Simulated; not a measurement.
# How long does PBE0 take for C3H6CuN?

C3H6CuN has 11 atoms, and is taken here with a charge of −1 and with spin multiplicity 2. A run at the PBE0-D4/def2-TZVPD level (250 basis functions) finished in 15 s, on 4 threads of an AMD EPYC 7B13 (Zen 3). Every run below took under a minute.

Neighbour distances include: Cu–N 1.83 Å, Cu–C 1.90 Å, C–N 1.16 Å, C–C 1.45 Å. Single points, run with an electronic-structure code. Settings: def2-TZVPD (250 functions); unrestricted; no search from other starts. Each run used 4 threads of an AMD EPYC 7B13 (Zen 3).
- PBE-D4 (started from an earlier run): 15 s; energy −1812.80652 hartree
- PBE0-D4: 15 s; energy −1812.80241 hartree
- ωB97X-V (started from an earlier run): 38 s; energy −1813.02736 hartree

No ratio to PBE-D4 is drawn for PBE0-D4 or ωB97X-V, because of different settings or a start from an earlier run. The highest filled level lies above zero in at least one run, where the extra charge is then held only by the finite basis.

The PBE0-D4 run was launched with `dft run in.yaml --threads 4 --pin off --events-out ev --progress --plain --max-ram 4787MiB`.

Each time is the wall time of a single run on a host shared with other jobs, which makes it rough. The program was a development build of December 2026, and later builds may differ in speed. The results hold for the settings shown, and need not be converged.
